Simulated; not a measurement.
# Timings for Si3O4: PBE, PBE-QIDH and more

Si3O4 has 7 atoms, and is taken here as neutral and with spin multiplicity 3, which need not be its ground state. A run at the PBE-QIDH/def2-TZVPD level (289 basis functions) needed 18 s, on 4 threads of an Arm Neoverse V2, building on an earlier run.

Neighbour distances: Si–Si 2.37 Å, Si–O 1.54 to 1.80 Å. Single points, run with an electronic-structure code. Settings: def2-TZVPD (289 functions); unrestricted; no search from other starts. Each one ran with 4 threads of an Arm Neoverse V2.

| Method | Energy (hartree) | Wall time | Notes |
| --- | --- | --- | --- |
| PBE-D4 | −1168.93231 | 7.0 s | started from an earlier run |
| PBE0-D4 | −1168.97094 | 15 s |  |
| PBE-QIDH | −1168.65787 | 18 s | 19 frozen orbitals; started from an earlier run |

No ratio to PBE-D4 is drawn for PBE0-D4 or PBE-QIDH, because of different settings or a start from an earlier run.

The PBE-QIDH run was launched with `dft run in.yaml --threads 4 --pin off --events-out ev --progress --plain --max-ram 4787MiB`.

Each time is the wall time of a single run on a host shared with other jobs, which makes it rough. The times of the program are those of a development build of December 2026. Results belong to these settings; their convergence is not shown here.
